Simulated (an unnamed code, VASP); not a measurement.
# Timings for GdMn: PBE, HSE06 and more

The system is a crystal of composition GdMn. A run at the HSE06 level (2 atoms, 6×6×6 k mesh) finished in 72 s in the unnamed code, on 2 threads of an Arm Neoverse V2, building on an earlier run.

Cell: 2 atoms, space group Pm-3m, edges of 3.562 Å, angles of 90°, 22.60 Å³ per atom. Single points with forces, stress and populations, run with the unnamed code. Settings: plane waves to 420 eV with PAW. Each run used 2 threads of an Arm Neoverse V2.

| Method | k mesh | Gap (eV) | Pressure (GPa) | Net moment (μB) | Wall time | Notes |
| --- | --- | --- | --- | --- | --- | --- |
| PBE+U | 8×8×8 | none | −6.2 | – | 4.3 s | U = 6 eV on Gd; no spin polarisation |
| HSE06 | 6×6×6 | none | 8.5 | 2.97 | 72 s | spin-polarised; started from an earlier run; also fields on a grid |

No ratio is drawn from the two times, since the runs differ in settings.

Another cell: 2 atoms, space group Pm-3m, edges of 3.532 Å, angles of 90°, 22.03 Å³ per atom. Single points with populations, run with VASP 6.6.1. Settings: spin-polarised.

| Method | Basis | k mesh | Gap (eV) | Pressure (GPa) | Net moment (μB) | Hardware |
| --- | --- | --- | --- | --- | --- | --- |
| PBE | PAW (Gd, Mn_pv), 600 eV | 6×6×6 | none | 0.2 | 4.11 | 1 MPI rank, AMD EPYC (Zen 3) |
| r²SCAN | PAW (Gd, Mn_pv), 800 eV | 10×10×10 | none | 5.6 | 11.00 | 1 MPI rank, Intel Xeon |

The HSE06 run was launched with `dft run input.yaml --threads 2 --pin off --max-ram 2662MiB --backend cpu --events-out ev --progress --plain --runs-dir out`.

Each time is the wall time of a single run on a shared host, where other jobs can slow it. The unnamed code was a development build of December 2026, and later builds may differ in speed. With spin, its times can include a search for a lower state. The results hold for the settings shown, and need not be converged.
